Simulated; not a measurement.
# How long does r²SCAN take for Fe2S3?

The system is a crystal of composition Fe2S3. A run at the r²SCAN level (10 atoms, 12×12×2 k mesh) needed 4.7 min, on 1 thread of an Arm Neoverse V1. Every run below took under five minutes.

Cell: 10 atoms, space group P6_3/mmc, edges of 3.289, 3.289 and 17.782 Å, angles of 90°, 90° and 120°, 16.66 Å³ per atom. Single points with forces, stress and populations, run with an electronic-structure code. Settings: spin-polarised. Each one ran with 1 thread of an Arm Neoverse V1.

| Method | Basis | k mesh | Gap (eV) | Pressure (GPa) | Largest force (eV/Å) | Net moment (μB) | Wall time |
| --- | --- | --- | --- | --- | --- | --- | --- |
| PBE | PAW, 420 eV | 6×6×2 | none | 0.2 | 0.035 | 4.12 | 37 s |
| r²SCAN | PAW, 500 eV | 12×12×2 | none | 1.2 | – | 4.24 | 4.7 min |

No cost ratio is given, since the runs differ in settings.

The r²SCAN run was launched with `dft run input.yaml --threads 1 --pin off --max-ram 2560MiB --backend cpu --events-out ev --progress --plain --runs-dir out`.

Times are wall-clock times, each measured once on a host shared with other jobs, which makes it rough. The program was a development build of December 2026, and later builds may differ in speed. With spin, its times can include a search for a lower state. Some runs may not have reached the lowest state. Results belong to these settings; their convergence is not shown here.
